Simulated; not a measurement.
# CH4AuNSi: results and run times by method

CH4AuNSi (SMILES C=[Si](N)[Au]) has 8 atoms, and is taken here as neutral and with spin multiplicity 1. A run at the CCSD(T)/def2-TZVP level (163 basis functions) needed 78 s, on 2 threads of an Arm Neoverse V2. Every run below took under five minutes.

Neighbour distances include: Au–Si 2.30 Å, Si–N 1.71 Å, Si–C 1.71 Å, N–H 1.01 Å. Single point, computed with an electronic-structure code. Settings: def2-TZVP (163 functions); core potential. CCSD(T) (7 frozen orbitals) took 78 s on 2 threads of an Arm Neoverse V2. Result: energy −519.36403 hartree, correlation energy −0.95045 hartree.

Another geometry was used too. Neighbour distances include: Au–Si 2.31 Å, Si–N 1.73 Å, Si–C 1.76 Å, N–H 1.01 Å. Single point, run with an electronic-structure code. Settings: def2-SVP (98 functions); no search from other starts; core potential. r²SCAN-D4 took 1.6 s on 2 threads of an Arm Neoverse V2. Result: energy −520.30735 hartree.

The CCSD(T)/def2-TZVP run was launched with `dft run input.yaml --threads 2 --pin off --max-ram 4350MiB --events-out events.jsonl --progress --plain --runs-dir runs`.

Times are wall-clock times, each measured once on a host shared with other jobs, which makes it rough. The program was a development build of December 2026, and later builds may differ in speed. Unless noted, its times include a search for a lower state from other starts. Results belong to these settings; their convergence is not shown here.
